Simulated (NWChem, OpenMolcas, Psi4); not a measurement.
# The cost of calculations on C2HF2Ge

C2HF2Ge (SMILES C#[C][Ge]([F])[F]) has 6 atoms, and is taken here as neutral and with spin multiplicity 4, which need not be its ground state. A run at the CCSD/6-31G* level (90 basis functions) took 2.7 min in Psi4, on 1 thread of an Intel Xeon Platinum 8259CL (Cascade Lake).

Neighbour distances: Ge–F 1.73 Å, Ge–C 1.89 Å, C–C 1.21 Å, C–H 1.07 Å. Single points, computed with Psi4 1.11. Settings: 6-31G* (90 functions); unrestricted. Each one ran with 1 thread of an Intel Xeon Platinum 8259CL (Cascade Lake).

| Method | Energy (hartree) | Correlation energy (hartree) | Dipole (D) | Wall time | Notes |
| --- | --- | --- | --- | --- | --- |
| BLYP | −2352.98986 | – | 3.44 | 53 s | also forces |
| PBE | −2352.37539 | – | 3.44 | 42 s |  |
| M06-L | −2352.89079 | – | 3.50 | 81 s | also forces |
| r²SCAN | −2352.84384 | – | 3.57 | 2.0 min | also forces |
| HF | −2350.08854 | – | 3.94 | 14 s | also forces |
| B3LYP | −2353.01753 | – | 3.65 | 45 s | also forces |
| M06-2X | −2352.87674 | – | 3.76 | 2.4 min | also forces |
| PBE0 | −2352.43434 | – | 3.66 | 45 s | also forces |
| DSD-PBEP86 | −2351.66695 | – | – | 29 s | 13 frozen orbitals; density fitting for correlation |
| MP2 | −2350.85505 | −0.76652 | – | 11 s | 13 frozen orbitals |
| MP3 | −2350.84917 | −0.76063 | – | 20 s | 13 frozen orbitals |
| CCSD | −2350.87275 | −0.78422 | – | 2.7 min | 13 frozen orbitals |

With matching settings and hardware, r²SCAN took about 2.3 times as long as BLYP. No ratio to BLYP is drawn for some of the others, because of different settings or possibly different loads on the hosts. MP2 gives 98 % of the correlation energy of CCSD.

The geometry is the same as above. Single points, run with OpenMolcas 26.06. Settings: 6-31G* (90 functions); unrestricted. Each one ran with 1 thread of an Intel Xeon 6975P-C (Granite Rapids).

| Method | Energy (hartree) | Dipole (D) |
| --- | --- | --- |
| PBE | −2352.37539 | 3.44 |
| r²SCAN | −2352.84405 | 3.57 |
| HF | −2350.08854 | 3.94 |
| B3LYP | −2353.01753 | 3.65 |

The geometry is the same as above. Single points, run with NWChem 7.3.0. Settings: 6-31G* (90 functions); unrestricted. Each run used 1 thread of an AMD EPYC 9R45 (Zen 5).

| Method | Energy (hartree) | Correlation energy (hartree) | Dipole (D) | Notes |
| --- | --- | --- | --- | --- |
| SVWN5 | −2347.83974 | – | 3.52 |  |
| HF | −2350.08854 | – | 3.94 |  |
| B3LYP | −2353.01753 | – | 3.65 |  |
| MP2 | −2350.85505 | −0.76652 | – | 13 frozen orbitals |

The CCSD run was launched with `python c2hf2ge.py`.

Each time is the wall time of a single run on a shared host, where other jobs can slow it. The results hold for the settings shown, and need not be converged.
